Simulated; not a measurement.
# Timings for CH4AlClGa: HF and r²SCAN

CH4AlClGa has 8 atoms, and is taken here with a charge of +1 and with spin multiplicity 1. A run at the r²SCAN-D4/def2-SVP level (102 basis functions) took 1.9 s, on 2 threads of an Arm Neoverse V2.

Neighbour distances include: Ga–Cl 2.36 Å, C–Cl 1.82 Å, Al–C 2.05 Å, Al–H 1.53 to 1.55 Å. Single points, run with an electronic-structure code. Hardware for each run: 2 threads of an Arm Neoverse V2.
- r²SCAN-D4 (def2-SVP, 102 functions; no search from other starts): 1.9 s; energy −2667.12986 hartree, HOMO–LUMO gap 3.90 eV
- HF (STO-3G, 45 functions): 1.4 s; energy −2633.99405 hartree

No cost ratio is given, since the runs differ in settings.

The r²SCAN-D4/def2-SVP run was launched with `dft run input.yaml --threads 2 --pin off --max-ram 4350MiB --events-out events.jsonl --progress --plain --runs-dir runs`.

Times are wall-clock times, each measured once on a host shared with other jobs, which makes it rough. The program was a development build of December 2026, and later builds may differ in speed. Unless noted, its times include a search for a lower state from other starts. The results hold for the settings shown, and need not be converged.
